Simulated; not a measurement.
Timings for PbF2: PBE, CCSD(T) and more

PbF2 has 3 atoms, and is taken here as neutral and with spin multiplicity 3, which need not be its ground state. A run at the CCSD(T)/def2-TZVPP level (112 basis functions) finished in 11 s, on 4 threads of an Arm Neoverse V1, building on an earlier run. Every run below took under a minute.

Neighbour distances: Pb–F 2.07 Å. Single points, run with an electronic-structure code. Settings: unrestricted; no search from other starts; core potential; started from an earlier run. Hardware for each run: 4 threads of an Arm Neoverse V1.

Method        Basis                       Energy (hartree)  Correlation energy (hartree)  Wall time  Notes
LDA           def2-TZVP (112 functions)   −391.05480        –                             0.75 s
PBE-D4        def2-TZVP (112 functions)   −392.43857        –                             1.1 s
r²SCAN-D4     def2-TZVP (112 functions)   −392.59802        –                             2.8 s
CAM-B3LYP-D4  def2-TZVP (112 functions)   −392.50580        –                             2.1 s
ωB97M-V       def2-TZVP (112 functions)   −392.45573        –                             6.5 s
ωB97X-V       def2-TZVP (112 functions)   −392.47480        –                             5.5 s
MP2           def2-TZVP (112 functions)   −391.59977        −0.86972                      1.2 s      6 frozen orbitals
RPA@PBE       def2-TZVP (112 functions)   −391.90910        −1.24291                      2.1 s      6 frozen orbitals
CCSD(T)       def2-TZVPP (112 functions)  −391.60325        −0.87321                      11 s       6 frozen orbitals

No ratio to PBE-D4/def2-TZVP is drawn for the higher levels, because of different settings or a start from an earlier run.

The CCSD(T)/def2-TZVPP run was launched with:
    dft run in.yaml --threads 4 --pin off --events-out ev --progress --plain --max-ram 3916MiB

Each time is the wall time of a single run on a shared host, where other jobs can slow it. The times of the program are those of a development build of December 2026. Results belong to these settings; their convergence is not shown here.
